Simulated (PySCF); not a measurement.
# Timings for C3H7O3S: B97-2 and PBE0

C3H7O3S (SMILES O=S1(=O)CCC[OH+]1) has 14 atoms, and is taken here with a charge of +1 and with spin multiplicity 1. A run at the PBE0-D3(BJ)/def2-TZVP level (265 basis functions) needed 16 s in PySCF, on 1 thread of an Arm Neoverse V2. Every run below took under a minute.

Neighbour distances include: S–O 1.43 to 2.04 Å, C–S 1.79 Å, C–O 1.45 Å, C–C 1.52 Å. Single points, run with PySCF 2.14.0 (with in-house routines). Settings: def2-TZVP (265 functions); density fitting. Hardware for each run: 1 thread of an Arm Neoverse V2.

| Method | Energy (hartree) | HOMO–LUMO gap (eV) | Wall time |
| --- | --- | --- | --- |
| B97-2 | −742.13562 | 7.31 | 16 s |
| PBE0-D3(BJ) | −741.72381 | 7.68 | 16 s |

Each time is the wall time of a single run on a host shared with other jobs, which makes it rough. The results hold for the settings shown, and need not be converged.
